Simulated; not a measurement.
C8H22N4W: results and run times by method

C8H22N4W has 35 atoms, and is taken here with a charge of +1 and with spin multiplicity 2. A run at the PBE0-D4/def2-SVP level (310 basis functions) took 89 s, on 4 threads of an Arm Neoverse V2. Every run below took under five minutes.

Neighbour distances include: W–N 1.76 to 1.97 Å, C–N 1.43 Å, C–C 1.53 Å, N–H 1.01 Å. Single points, run with an electronic-structure code. Settings: def2-SVP (310 functions); unrestricted; no search from other starts; core potential. Each run used 4 threads of an Arm Neoverse V2.

Method     Energy (hartree)  Wall time  Notes
PBE-D4     −603.05094        18 s       started from an earlier run
r²SCAN-D4  −603.39751        39 s       started from an earlier run
PBE0-D4    −603.03940        89 s

No ratio to PBE-D4 is drawn for r²SCAN-D4 or PBE0-D4, because of different settings or a start from an earlier run.

The PBE0-D4 run was launched with:
    dft run in.yaml --threads 4 --pin off --events-out ev --progress --plain --max-ram 6963MiB

Each time is the wall time of a single run on a shared host, where other jobs can slow it. The program was a development build of December 2026, and later builds may differ in speed. Results belong to these settings; their convergence is not shown here.
